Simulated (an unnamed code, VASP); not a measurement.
How long does HSE06 take for NaB18N18?

The system is a supercell of composition NaB18N18 with a charge of +1 per cell. A run at the HSE06 level (37 atoms, 1×1×1 shifted k mesh) finished in 13 s in the unnamed code, on 8 threads of an Arm Neoverse V1, building on an earlier run.

Cell: 37 atoms, edges of 7.465, 7.465 and 6.495 Å, angles of 90°, 90° and 120°, 8.47 Å³ per atom. Single points with forces, computed with the unnamed code. Settings: a 1×1×1 shifted k mesh; no spin polarisation.

Method  Basis                         Gap (eV)  Largest force (eV/Å)  Wall time  Hardware                                            Notes
PBE     PAW (an earlier set), 550 eV  4.61      0.005                 4.2 s      1 × NVIDIA H100 + 2 threads, AMD EPYC 7R13 (Zen 3)
r²SCAN  PAW (an earlier set), 500 eV  5.18      0.073                 11 s       1 × NVIDIA H100 + 2 threads, AMD EPYC 7R13 (Zen 3)
HSE06   PAW (an earlier set), 420 eV  6.02      0.055                 13 s       8 threads, Arm Neoverse V1                          started from an earlier run; also populations and analysis of states
HSE06   PAW (an earlier set), 420 eV  6.02      0.055                 15 s       1 × NVIDIA H100 + 2 threads, AMD EPYC 7R13 (Zen 3)  started from an earlier run; also populations and analysis of states

No ratio to PBE is drawn for r²SCAN, HSE06 (CPU) or HSE06 (GPU), since the runs differ in hardware or settings.

The cell is the same as above. Single points with forces and stress, run with VASP 6.6.1. Settings: no spin polarisation. Each one ran with 1 MPI rank on an AMD EPYC (Zen 5).

Method  Basis                      k mesh         Largest force (eV/Å)  Notes
PBE     PAW (B, N, Na_pv), 520 eV  1×1×1          0.316
r²SCAN  PAW (B, N, Na_pv), 580 eV  1×1×1 shifted  0.077                 symmetry off
HSE06   PAW (B, N, Na_pv), 520 eV  1×1×1 shifted  0.041                 PRECFOCK = Fast; symmetry off; also fields on a grid

The HSE06 (unnamed code, CPU) run was launched with:
    dft run input.yaml --threads 8 --pin off --max-ram 18841MiB --backend cpu --events-out ev --progress --plain --runs-dir out

Times are wall-clock times, each measured once on a shared host, where other jobs can slow it. Other jobs may have used the GPU too. The times of the unnamed code are those of a development build of December 2026. Gaps lie between the cell's highest filled and lowest empty level on the k mesh. The 1×1×1 mesh is coarse, and a denser one would cost more. Results belong to these settings; their convergence is not shown here.
